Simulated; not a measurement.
# Timings for H2S3O: PBE, CCSD(T) and more

H2S3O has 6 atoms, and is taken here as neutral and with spin multiplicity 1. A run at the CCSD(T)/def2-TZVPP level (185 basis functions) finished in 46 s, on 2 threads of an Arm Neoverse V2.

Neighbour distances: S–S 2.00 Å, S–O 1.67 Å, S–H 1.35 Å. Single points, run with an electronic-structure code. Settings: def2-TZVPP (185 functions). Hardware for each run: 2 threads of an Arm Neoverse V2.
- PBE-D4: 1.9 s; energy −1270.46087 hartree
- r²SCAN-D4: 3.9 s; energy −1270.91770 hartree
- B3LYP-D4: 2.4 s; energy −1271.09477 hartree
- PBE0-D4: 2.9 s; energy −1270.54287 hartree, HOMO–LUMO gap 5.68 eV
- ωB97M-V: 8.0 s; energy −1270.94869 hartree
- CCSD(T) (16 frozen orbitals): 46 s; energy −1269.48240 hartree, correlation energy −0.84910 hartree

At the same numerical settings on the same kind of machine, r²SCAN-D4 took about 2.1 times as long as PBE-D4, ωB97M-V about 4.3 times and CCSD(T) about 25 times.

The CCSD(T) run was launched with `dft run in.yaml --threads 2 --pin off --events-out ev --progress --plain --max-ram 4352MiB`.

Each time is the wall time of a single run on a host shared with other jobs, which makes it rough. The program was a development build of December 2026, and later builds may differ in speed. Unless noted, its times include a search for a lower state from other starts. Results belong to these settings; their convergence is not shown here.
